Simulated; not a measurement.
# The cost of calculations on W3TeS5

The system is a crystal of composition W3TeS5. A relaxation of cell and atoms at the r²SCAN level (9 atoms, 6×6×4 k mesh) needed 5.8 min, on 2 threads of an Intel Xeon Platinum 8488C (Sapphire Rapids). Every run below took under ten minutes.

Starting cell: 9 atoms, space group Cm, edges of 5.622, 5.622 and 6.964 Å, angles of 82.3°, 74.4° and 60°, 20.40 Å³ per atom. Relaxation of cell and atoms, run with an electronic-structure code. Further output: fields on a grid. Settings: plane waves to 500 eV with PAW; a 6×6×4 k mesh; no spin polarisation. r²SCAN took 5.8 min on 2 threads of an Intel Xeon Platinum 8488C (Sapphire Rapids). Result: relaxed volume 20.79 Å³/atom, gap 1.20 eV.

Starting cell: 9 atoms, space group Cm, edges of 5.553, 5.553 and 6.763 Å, angles of 82.1°, 74.1° and 60°, 19.30 Å³ per atom. Relaxation of cell and atoms, run with an electronic-structure code. Settings: plane waves to 420 eV with PAW; a 6×6×4 k mesh; no spin polarisation. PBEsol took 2.6 min on 2 threads of an Intel Xeon Platinum 8259CL (Cascade Lake). Result: relaxed volume 19.67 Å³/atom, gap 0.96 eV.

The r²SCAN run was launched with `dft run input.yaml --threads 2 --pin off --max-ram 5120MiB --backend cpu --events-out ev --progress --plain --runs-dir out`.

Each time is the wall time of a single run on a host shared with other jobs, which makes it rough. The times of the program are those of a development build of December 2026. Gaps are read on the k mesh, which can miss the band edges. Results belong to these settings; their convergence is not shown here.
